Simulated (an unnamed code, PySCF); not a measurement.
What r²SCAN and CCSD(T) cost for C4H6N2

C4H6N2 (SMILES Cc1ccn[nH]1) has 12 atoms, and is taken here as neutral and with spin multiplicity 1. A run at the CCSD(T)/def2-SVP level (114 basis functions) needed 27 s in the unnamed code, on 2 threads of an Intel Xeon at 2.5 GHz (Skylake/Cascade Lake).

Neighbour distances include: N–N 1.35 Å, C–N 1.34 to 1.37 Å, C–C 1.40 to 1.49 Å, N–H 1.02 Å. Single points, computed with the unnamed code. Each run used 2 threads of an Intel Xeon at 2.5 GHz (Skylake/Cascade Lake).

Method   Basis                       Energy (hartree)  Correlation energy (hartree)  Wall time  Notes
MP2      def2-TZVPP (270 functions)  −264.99189        −1.06125                      20 s       6 frozen orbitals
CCSD(T)  def2-SVP (114 functions)    −264.57811        −0.94207                      27 s       6 frozen orbitals

No ratio is drawn from the two times, since the runs differ in settings.

Another geometry was used too. Neighbour distances include: N–N 1.33 Å, C–N 1.32 to 1.36 Å, C–C 1.38 to 1.49 Å, N–H 1.01 Å. TDDFT calculation with polarisability, run with PySCF 2.14.0 (with in-house routines). Settings: def2-SVPD (168 functions); density fitting; B3LYP (6 singlets). Result: lowest singlet excitation 6.09 eV, HOMO–LUMO gap 6.91 eV.

Another geometry was used too. Neighbour distances include: N–N 1.33 Å, C–N 1.32 to 1.35 Å, C–C 1.38 to 1.49 Å, N–H 1.01 Å. Single point, computed with the unnamed code. Settings: def2-SVP (114 functions); no search from other starts. r²SCAN-D4 took 3.3 s on 2 threads of an Intel Xeon at 2.5 GHz (Skylake/Cascade Lake). Result: energy −265.17535 hartree, HOMO–LUMO gap 5.83 eV.

The CCSD(T)/def2-SVP run was launched with:
    dft run input.yaml --threads 2 --pin off --max-ram 5220MiB --events-out events.jsonl --progress --plain --runs-dir runs

Times are wall-clock times, each measured once on a host shared with other jobs, which makes it rough. The unnamed code was a development build of December 2026, and later builds may differ in speed. Unless noted, its times include a search for a lower state from other starts. Results belong to these settings; their convergence is not shown here.
